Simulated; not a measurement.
Timings for CuAsH3: PBE, CCSD(T) and more

CuAsH3 (SMILES [AsH3].[Cu+]) has 5 atoms, and is taken here with a charge of +1 and with spin multiplicity 1. A run at the CCSD(T)/def2-TZVPPD level (172 basis functions) finished in 26 s, on 4 threads of an Arm Neoverse V1. Every run below took under a minute.

Neighbour distances: As–H 1.56 Å. No bond of normal length joins Cu and AsH3, which come within 3.09 Å. Single points, run with an electronic-structure code. Settings: def2-TZVPPD (172 functions). Each one ran with 4 threads of an Arm Neoverse V1.

Method     Energy (hartree)  Correlation energy (hartree)  HOMO–LUMO gap (eV)  Wall time  Notes
PBE-D4     −3877.29925       –                             –                   1.4 s
r²SCAN-D4  −3877.85232       –                             –                   2.9 s
B3LYP-D4   −3877.98951       –                             –                   2.8 s
PBE0-D4    −3877.37156       –                             3.51                1.9 s
ωB97M-V    −3877.66224       –                             –                   6.5 s
CCSD(T)    −3875.35760       −0.72740                      –                   26 s       18 frozen orbitals

With matching settings and hardware, r²SCAN-D4 took about 2.1 times as long as PBE-D4, ωB97M-V about 4.8 times and CCSD(T) about 19 times.

The CCSD(T) run was launched with:
    dft run in.yaml --threads 4 --pin off --events-out ev --progress --plain --max-ram 9574MiB

Times are wall-clock times, each measured once on a shared host, where other jobs can slow it. The times of the program are those of a development build of December 2026. Unless noted, its times include a search for a lower state from other starts. The results hold for the settings shown, and need not be converged.
